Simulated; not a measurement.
# Timings for C2H4BFOS: LDA, B2GP-PLYP and more

C2H4BFOS has 10 atoms, and is taken here with a charge of +1 and with spin multiplicity 2. A run at the B2GP-PLYP/cc-pVTZ-DK level (240 basis functions) finished in 48 s, on 4 threads of an Intel Xeon 6975P-C (Granite Rapids). Every run below took under a minute.

Neighbour distances include: C–S 1.61 Å, C–O 1.41 Å, B–F 1.33 Å, B–O 1.33 Å. Single points, computed with an electronic-structure code. Settings: unrestricted. Each run used 4 threads of an Intel Xeon 6975P-C (Granite Rapids).
- LDA (def2-SVP, 108 functions; also forces): 1.4 s; energy −672.59237 hartree
- ωB97X-V (def2-mTZVP, 134 functions): 43 s; energy −676.42250 hartree
- B2GP-PLYP (cc-pVTZ-DK, 240 functions; 10 frozen orbitals; also forces): 48 s; energy −677.44111 hartree

No ratio to LDA/def2-SVP is drawn for ωB97X-V/def2-mTZVP or B2GP-PLYP/cc-pVTZ-DK, since the runs differ in settings.

The B2GP-PLYP/cc-pVTZ-DK run was launched with `dft run in.yaml --threads 4 --pin off --events-out ev --progress --plain --max-ram 10444MiB`.

Each time is the wall time of a single run on a host shared with other jobs, which makes it rough. The program was a development build of December 2026, and later builds may differ in speed. Unless noted, its times include a search for a lower state from other starts. The results hold for the settings shown, and need not be converged.
